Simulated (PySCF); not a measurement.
# What CAM-B3LYP and PBE0 cost for C5H5N3O

C5H5N3O (SMILES CCc1noc(C#N)n1) has 14 atoms, and is taken here as neutral and with spin multiplicity 1. An NMR calculation at the PBE0/pcSseg-1 level (178 basis functions) took 31 s in PySCF, on 1 thread of an Arm Neoverse V1. Every run below took under a minute.

Neighbour distances include: N–O 1.35 Å, C–O 1.34 Å, C–N 1.14 to 1.36 Å, C–C 1.41 to 1.52 Å. NMR calculations with field gradients, computed with PySCF 2.14.0 (with in-house routines). Settings: pcSseg-1 (178 functions); density fitting. Each one ran with 1 thread of an Arm Neoverse V1.
- CAM-B3LYP: 32 s; mean C shielding 85.2 ppm, mean H shielding 29.58 ppm, HOMO–LUMO gap 8.90 eV
- PBE0 (also fields on a grid): 31 s; mean C shielding 89.0 ppm, mean H shielding 29.50 ppm, HOMO–LUMO gap 6.47 eV

No cost ratio is given, since the runs differ in settings.

Times are wall-clock times, each measured once on a host shared with other jobs, which makes it rough. Results belong to these settings; their convergence is not shown here.
